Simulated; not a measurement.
# Timings for C5H9NS: r²SCAN and PBE0

C5H9NS (SMILES CC1CNC(=S)C1) has 16 atoms, and is taken here as neutral and with spin multiplicity 3, which need not be its ground state. A run at the PBE0/def2-SVPD level (219 basis functions) needed 41 s, on 2 threads of an Arm Neoverse V2. Every run below took under a minute.

Neighbour distances include: C–S 1.65 Å, C–N 1.36 to 1.45 Å, C–C 1.52 to 1.55 Å, N–H 1.02 Å. Single point, run with an electronic-structure code. Settings: def2-SVPD (219 functions); unrestricted. PBE0 took 41 s on 2 threads of an Arm Neoverse V2. Result: energy −648.07155 hartree.

Another geometry was used too. Neighbour distances include: C–S 1.63 Å, C–N 1.34 to 1.44 Å, C–C 1.50 to 1.54 Å, N–H 1.01 Å. Single point, computed with an electronic-structure code. Settings: def2-SVP (147 functions); unrestricted; no search from other starts. r²SCAN-D4 took 7.8 s on 2 threads of an Arm Neoverse V2. Result: energy −648.30145 hartree.

The PBE0/def2-SVPD run was launched with `dft run input.yaml --threads 2 --pin off --max-ram 5220MiB --events-out events.jsonl --progress --plain --runs-dir runs`.

Each time is the wall time of a single run on a host shared with other jobs, which makes it rough. The program was a development build of December 2026, and later builds may differ in speed. Unless noted, its times include a search for a lower state from other starts. Results belong to these settings; their convergence is not shown here.
